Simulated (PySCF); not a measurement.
# SmH5O at 2 levels of theory: results, times and hardware

SmH5O has 7 atoms, and is taken here as neutral and with spin multiplicity 1. A run at the r²SCAN level (72 basis functions) needed 4.3 s in PySCF, on 2 threads of an Intel Xeon 6975P-C (Granite Rapids), building on an earlier run.

Neighbour distances: Sm–O 2.38 Å, Sm–H 2.06 to 2.38 Å, O–H 0.96 to 1.03 Å. Single points with forces, run with PySCF 2.14.0. Settings: Sm lcecp-1-SVP with ECP51, H def2-SVP, O def2-SVP (72 functions); density fitting; 5 f electrons in the core, outside the multiplicity; started from an earlier run. Each one ran with 2 threads of an Intel Xeon 6975P-C (Granite Rapids).
- M06-L: 5.6 s; energy −112.82278 hartree, HOMO–LUMO gap 4.33 eV, dipole 3.98 D
- r²SCAN: 4.3 s; energy −112.79948 hartree, HOMO–LUMO gap 3.89 eV, dipole 4.00 D

No cost ratio is given, because of a start from an earlier run.

The r²SCAN run was launched with `OMP_NUM_THREADS=2 python run.py`.

Each time is the wall time of a single run on a host shared with other jobs, which makes it rough. The results hold for the settings shown, and need not be converged.
